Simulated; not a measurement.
# How long does r²SCAN take for NiGa?

The system is a crystal of composition NiGa. A relaxation of cell and atoms at the r²SCAN level (2 atoms, 6×6×6 k mesh) finished in 5.4 s, on 1 thread of a virtual AMD Turin (Zen 5).

Starting cell: 2 atoms, space group Fm-3m, edges of 3.239 Å, angles of 60°, 12.02 Å³ per atom. Relaxations of cell and atoms, computed with an electronic-structure code. Settings: a 6×6×6 k mesh; no spin polarisation.

| Method | Basis | Relaxed volume (Å³/atom) | Gap (eV) | Wall time | Hardware |
| --- | --- | --- | --- | --- | --- |
| PBE | PAW, 420 eV | 14.43 | none | 3.6 s | 1 thread, Intel Xeon 6975P-C (Granite Rapids) |
| r²SCAN | PAW, 500 eV | 13.85 | none | 5.4 s | 1 thread, virtual AMD Turin (Zen 5) |

No cost ratio is given, since the runs differ in hardware and settings.

The r²SCAN run was launched with `dft run input.yaml --threads 1 --pin off --max-ram 3072MiB --backend cpu --events-out ev --progress --plain --runs-dir out`.

Times are wall-clock times, each measured once on a shared host, where other jobs can slow it. The times of the program are those of a development build of December 2026. The results hold for the settings shown, and need not be converged.
